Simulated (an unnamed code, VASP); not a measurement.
# The cost of calculations on BN

The system is a crystal of composition BN. A run at the G₀W₀@PBE level (4 atoms, 6×6×2 k mesh) needed 4.8 min in VASP, with 1 MPI rank on an Intel Xeon Platinum 8259CL (Cascade Lake).

Cell: 4 atoms, space group P-6m2, edges of 2.500, 2.500 and 6.505 Å, angles of 90°, 90° and 120°, 8.80 Å³ per atom. Single points, computed with VASP 6.6.1. Settings: no spin polarisation.

| Method | Basis | k mesh | Gap (eV) | Pressure (GPa) | Wall time | Hardware | Notes |
| --- | --- | --- | --- | --- | --- | --- | --- |
| PBE | PAW (B, N), 520 eV | 12×12×4 | 4.35 | 4.8 | 19 s | 1 MPI rank, Intel Xeon Platinum 8488C (Sapphire Rapids) | also forces and stress |
| r²SCAN+rVV10 | PAW (B, N), 520 eV | 12×12×4 | 4.90 | 0.4 | 93 s | 1 MPI rank, Intel Xeon Platinum 8488C (Sapphire Rapids) | also forces and stress |
| G₀W₀@PBE | PAW (B_GW, N_GW), 500 eV | 6×6×2 | 5.88 | – | 4.8 min | 1 MPI rank, Intel Xeon Platinum 8259CL (Cascade Lake) | 113 bands; screening to 120 eV; PRECFOCK = Fast |

No ratio to PBE is drawn for r²SCAN+rVV10 or G₀W₀@PBE, because of different hardware or settings or possibly different loads on the hosts. The gap is 0.55 eV wider with r²SCAN+rVV10 than with PBE. The 5.88 eV of G₀W₀@PBE is a quasiparticle gap; its starting point has 4.36 eV. The time of r²SCAN+rVV10 includes a first step with PBE, which took 16 s. Of the 4.8 min for G₀W₀@PBE, the GW step itself took 3.8 min.

The cell is the same as above. Single point with forces, stress and bands on a path, computed with the unnamed code. Settings: plane waves to 420 eV with PAW; a 6×6×2 k mesh; no spin polarisation. HSE06 result: gap 5.67 eV, pressure −0.5 GPa.

Starting cell: 4 atoms, space group P-6m2, edges of 2.502, 2.502 and 6.766 Å, angles of 90°, 90° and 120°, 9.17 Å³ per atom. Relaxations of cell and atoms, computed with VASP 6.6.1. Settings: plane waves to 600 eV with PAW (B, N); a 12×12×4 k mesh; no spin polarisation.

| Method | Relaxed volume (Å³/atom) | Gap (eV) | Wall time | Hardware |
| --- | --- | --- | --- | --- |
| PBE | 10.56 | 4.52 | 99 s | 1 MPI rank, Intel Xeon Platinum 8488C (Sapphire Rapids) |
| r²SCAN | 9.25 | 4.97 | 9.1 min | 1 MPI rank, AMD EPYC 7R13 (Zen 3) |

No cost ratio is given, since the runs differ in hardware and settings. The cell relaxes to 9.25 Å³ per atom with r²SCAN, against 10.56 with PBE. The time of r²SCAN includes a first step with PBE, which took 14 s.

Each step of the G₀W₀@PBE run was launched with `mpirun -np 1 vasp_std > vasp.out`.

Times are wall-clock times, each measured once on a shared host, where other jobs can slow it. The unnamed code was a development build of December 2026. Gaps are read on the k mesh, which can miss the band edges. Results belong to these settings; their convergence is not shown here.
